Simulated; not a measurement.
# HfCrCuS4 at 2 levels of theory: results, times and hardware

The system is a crystal of composition HfCrCuS4. A run at the r²SCAN level (7 atoms, 8×6×8 k mesh) took 11 min, on 2 threads of an Intel Xeon at 2.5 GHz (Skylake/Cascade Lake).

Cell: 7 atoms, space group Cm, edges of 3.576, 6.041 and 6.800 Å, angles of 115.5°, 105.2° and 90°, 18.11 Å³ per atom. Single points with forces, stress, Bader charges, populations and fields on a grid, computed with an electronic-structure code. Settings: an 8×6×8 k mesh; spin-polarised. Hardware for each run: 2 threads of an Intel Xeon at 2.5 GHz (Skylake/Cascade Lake).
- PBEsol (plane waves to 420 eV with PAW): 5.6 min; gap 0.17 eV, pressure −4.5 GPa, largest force 0.185 eV/Å, net moment 3.00 μB
- r²SCAN (plane waves to 500 eV with PAW): 11 min; gap 0.56 eV, pressure −0.6 GPa, largest force 0.251 eV/Å, net moment 3.00 μB

No ratio is drawn from the two times, since the runs differ in settings.

The r²SCAN run was launched with `dft run input.yaml --threads 2 --pin off --max-ram 4096MiB --backend cpu --events-out ev --progress --plain --runs-dir out`.

Times are wall-clock times, each measured once on a shared host, where other jobs can slow it. The times of the program are those of a development build of December 2026. With spin, its times can include a search for a lower state. Gaps are read on the k mesh, which can miss the band edges. Results belong to these settings; their convergence is not shown here.
